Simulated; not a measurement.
# Timings for TiTaOs2: PBE and r²SCAN

The system is a crystal of composition TiTaOs2. A relaxation of cell and atoms at the r²SCAN level (4 atoms, 12×12×12 k mesh) took 90 s, on 1 thread of an Intel Xeon Platinum 8259CL (Cascade Lake).

Starting cell: 4 atoms, space group Fm-3m, edges of 4.447 Å, angles of 60°, 15.55 Å³ per atom. Relaxations of cell and atoms, computed with an electronic-structure code. Settings: a 12×12×12 k mesh; no spin polarisation.

| Method | Basis | Relaxed volume (Å³/atom) | Gap (eV) | Wall time | Hardware |
| --- | --- | --- | --- | --- | --- |
| PBE | PAW, 420 eV | 15.53 | none | 36 s | 1 thread, Arm Neoverse V1 |
| r²SCAN | PAW, 500 eV | 15.29 | none | 90 s | 1 thread, Intel Xeon Platinum 8259CL (Cascade Lake) |

No ratio is drawn from the two times, since the runs differ in hardware and settings.

The r²SCAN run was launched with `dft run input.yaml --threads 1 --pin off --max-ram 2560MiB --backend cpu --events-out ev --progress --plain --runs-dir out`.

Times are wall-clock times, each measured once on a host shared with other jobs, which makes it rough. The times of the program are those of a development build of December 2026. Results belong to these settings; their convergence is not shown here.
